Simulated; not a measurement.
The cost of calculations on C6H18GeN2

C6H18GeN2 (SMILES C[N](C)[Ge]([CH3])([CH3])[N](C)C) has 27 atoms, and is taken here as neutral and with spin multiplicity 1. A run at the CCSD(T)/def2-TZVPP level (548 basis functions) took 2.2 min, on one NVIDIA H100 GPU and 4 threads of an AMD EPYC 7R13 (Zen 3). Every run below took under five minutes.

Neighbour distances: Ge–N 1.84 Å, Ge–C 1.95 Å, C–N 1.44 Å, C–H 1.09 to 1.10 Å. Single points, computed with an electronic-structure code. Each run used one NVIDIA H100 GPU and 4 threads of an AMD EPYC 7R13 (Zen 3).

Method        Basis                        Energy (hartree)  Correlation energy (hartree)  HOMO–LUMO gap (eV)  Dipole (D)  Wall time  Notes
LDA           def2-TZVPP (548 functions)   −2419.79616       –                             4.42                –           2.3 s
revPBE-D4     def2-TZVPP (548 functions)   −2425.92432       –                             4.56                –           2.3 s
B97M-V        def2-TZVPP (548 functions)   −2425.73327       –                             4.96                –           3.8 s
r²SCAN-D4     def2-TZVPP (548 functions)   −2425.91617       –                             5.38                0.87        3.4 s      also forces
CAM-B3LYP-D4  def2-TZVPP (548 functions)   −2426.08312       –                             8.69                –           3.6 s
HSE06-D4      def2-TZVPP (548 functions)   −2425.44354       –                             5.81                –           3.4 s
PBE0-D4       def2-TZVPP (548 functions)   −2425.46573       –                             6.57                –           2.5 s
B2PLYP        def2-TZVPP (548 functions)   −2425.44181       –                             –                   –           3.6 s      17 frozen orbitals
MP2           def2-QZVPP (1085 functions)  −2424.26708       −2.11473                      –                   –           42 s       17 frozen orbitals
RPA@PBE       def2-TZVPP (548 functions)   −2424.87021       −2.88416                      –                   –           15 s       17 frozen orbitals
CCSD(T)       def2-TZVPP (548 functions)   −2424.00471       −1.91028                      –                   –           2.2 min    17 frozen orbitals

No ratio to LDA/def2-TZVPP is drawn for the higher levels, because of different settings or a GPU on a shared host. A busy host probably lengthened the run of RPA@PBE/def2-TZVPP.

The CCSD(T)/def2-TZVPP run was launched with:
    dft run in.yaml --threads 4 --pin off --events-out ev --progress --plain --max-ram 46080MiB --backend cuda --devices 0, --max-vram 37GiB

Each time is the wall time of a single run on a shared host, where other jobs can slow it. Other jobs may have used the GPU too. The program was a development build of December 2026, and later builds may differ in speed. Unless noted, its times include a search for a lower state from other starts. Results belong to these settings; their convergence is not shown here.
